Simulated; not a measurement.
C2H5NO3: results and run times by method

C2H5NO3 (SMILES NC(O)OC=O) has 11 atoms, and is taken here as neutral and with spin multiplicity 1. A run at the PBE0-D4/def2-SVP level (109 basis functions) needed 4.6 s, on 1 thread of an Arm Neoverse V2. Every run below took under a minute.

Neighbour distances at the start include: C–O 1.25 to 1.40 Å, C–N 1.48 Å, O–H 0.98 Å, N–H 1.00 to 1.02 Å. Geometry optimisation, computed with an electronic-structure code. Settings: STO-3G (35 functions); no search from other starts. B3LYP-D4 took 26 s on 1 thread of an Arm Neoverse V2. Result: energy −354.80584 hartree, dipole 2.55 D.

Another geometry was used too. Neighbour distances include: C–O 1.21 to 1.51 Å, C–N 1.39 Å, O–H 0.97 Å, N–H 1.01 to 1.02 Å. Single point with forces, computed with an electronic-structure code. Settings: def2-SVP (109 functions). PBE0-D4 took 4.6 s on 1 thread of an Arm Neoverse V2. Result: energy −358.96463 hartree, dipole 1.36 D.

The PBE0-D4/def2-SVP run was launched with:
    dft run input.yaml --threads 1 --pin off --max-ram 2560MiB --backend cpu --events-out ev --progress --plain --runs-dir out

Each time is the wall time of a single run on a host shared with other jobs, which makes it rough. The times of the program are those of a development build of December 2026. Unless noted, its times include a search for a lower state from other starts. The results hold for the settings shown, and need not be converged.
